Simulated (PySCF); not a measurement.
# Timings for HfAlH5O4: PBE, CCSD(T) and more

HfAlH5O4 has 11 atoms, and is taken here as neutral and with spin multiplicity 1. A run at the CCSD(T)/def2-SVP level (131 basis functions) took 2.8 min in PySCF, on 2 threads of an Intel Xeon 6975P-C (Granite Rapids).

Neighbour distances include: Hf–Al 2.89 Å, Hf–O 1.89 to 2.07 Å, Al–O 1.79 to 1.97 Å, Al–H 1.59 Å. Single points, computed with PySCF 2.14.0. Settings: density fitting; core potential. Hardware for each run: 2 threads of an Intel Xeon 6975P-C (Granite Rapids).

| Method | Basis | Energy (hartree) | Correlation energy (hartree) | HOMO–LUMO gap (eV) | Dipole (D) | Wall time | Notes |
| --- | --- | --- | --- | --- | --- | --- | --- |
| PBE-D4 | def2-TZVPP (292 functions) | −594.39980 | – | 4.17 | 3.67 | 22 s |  |
| SVWN5 | def2-TZVPP (292 functions) | −591.52023 | – | 3.94 | 3.62 | 17 s |  |
| r²SCAN-D4 | def2-TZVPP (292 functions) | −594.68961 | – | 4.81 | 3.82 | 39 s |  |
| B3LYP-D4 | def2-TZVPP (292 functions) | −594.89071 | – | 5.73 | 3.79 | 19 s |  |
| PBE0-D4 | def2-TZVPP (292 functions) | −594.38394 | – | 6.22 | 3.82 | 18 s |  |
| ωB97M-V | def2-TZVPP (292 functions) | −594.65037 | – | 9.82 | 3.96 | 1.7 min |  |
| PBE-QIDH | def2-TZVPP (292 functions) | −594.17768 | – | – | – | 23 s | 9 frozen orbitals |
| MP2 | def2-TZVPP (292 functions) | −593.62135 | −1.37540 | – | – | 7.8 s | 9 frozen orbitals |
| CCSD(T) | def2-SVP (131 functions) | −592.85964 | −1.10014 | – | – | 2.8 min | 9 frozen orbitals |

At the same numerical settings on the same kind of machine, ωB97M-V/def2-TZVPP took about 4.6 times as long as PBE-D4/def2-TZVPP, PBE-QIDH/def2-TZVPP about 1.1 times and MP2/def2-TZVPP about 0.35 times. A ratio under one can come from fewer iterations or a quieter host. No ratio to PBE-D4/def2-TZVPP is drawn for CCSD(T)/def2-SVP, since the runs differ in settings.

The CCSD(T)/def2-SVP run was launched with `python input.py`.

Each time is the wall time of a single run on a shared host, where other jobs can slow it. Results belong to these settings; their convergence is not shown here.
